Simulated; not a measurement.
# Timings for Si2SbPH6: HF and r²SCAN

Si2SbPH6 (SMILES [SiH3][P]1[SiH2][SbH]1) has 10 atoms, and is taken here as neutral and with spin multiplicity 1. A run at the r²SCAN-D4/def2-SVP level (110 basis functions) needed 1.3 s, on 2 threads of an Intel Xeon 6975P-C (Granite Rapids). Every run below took under ten seconds.

Neighbour distances include: Sb–P 2.55 Å, Si–Sb 2.54 Å, Si–P 2.22 to 2.23 Å, Sb–H 1.73 Å. Single points, run with an electronic-structure code. Each one ran with 2 threads of an Intel Xeon 6975P-C (Granite Rapids).
- r²SCAN-D4 (def2-SVP, 110 functions; no search from other starts; core potential): 1.3 s; energy −1163.92938 hartree, HOMO–LUMO gap 4.12 eV
- HF (STO-3G, 60 functions): 0.34 s; energy −7162.99701 hartree

No cost ratio is given, since the runs differ in settings.

The r²SCAN-D4/def2-SVP run was launched with `dft run input.yaml --threads 2 --pin off --max-ram 4350MiB --events-out events.jsonl --progress --plain --runs-dir runs`.

Each time is the wall time of a single run on a shared host, where other jobs can slow it. The times of the program are those of a development build of December 2026. Unless noted, its times include a search for a lower state from other starts. The results hold for the settings shown, and need not be converged.
